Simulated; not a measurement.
# Timings for BN2: PBE, PBE0 and more

BN2 has 3 atoms, and is taken here with a charge of +1 and with spin multiplicity 3, which need not be its ground state. A run at the PBE0-D4/def2-TZVP level (93 basis functions) finished in 0.55 s, on 4 threads of an Arm Neoverse V2. Every run below took under ten seconds.

Neighbour distances: N–N 1.30 Å, B–N 1.42 Å. Single points, computed with an electronic-structure code. Settings: def2-TZVP (93 functions); unrestricted; no search from other starts. Each run used 4 threads of an Arm Neoverse V2.
- PBE-D4 (started from an earlier run): 0.50 s; energy −133.70750 hartree
- r²SCAN-D4 (started from an earlier run): 1.1 s; energy −133.79272 hartree
- PBE0-D4: 0.55 s; energy −133.70126 hartree

No ratio to PBE-D4 is drawn for r²SCAN-D4 or PBE0-D4, because of different settings or a start from an earlier run.

The PBE0-D4 run was launched with `dft run in.yaml --threads 4 --pin off --events-out ev --progress --plain --max-ram 3916MiB`.

Each time is the wall time of a single run on a host shared with other jobs, which makes it rough. The program was a development build of December 2026, and later builds may differ in speed. The results hold for the settings shown, and need not be converged.
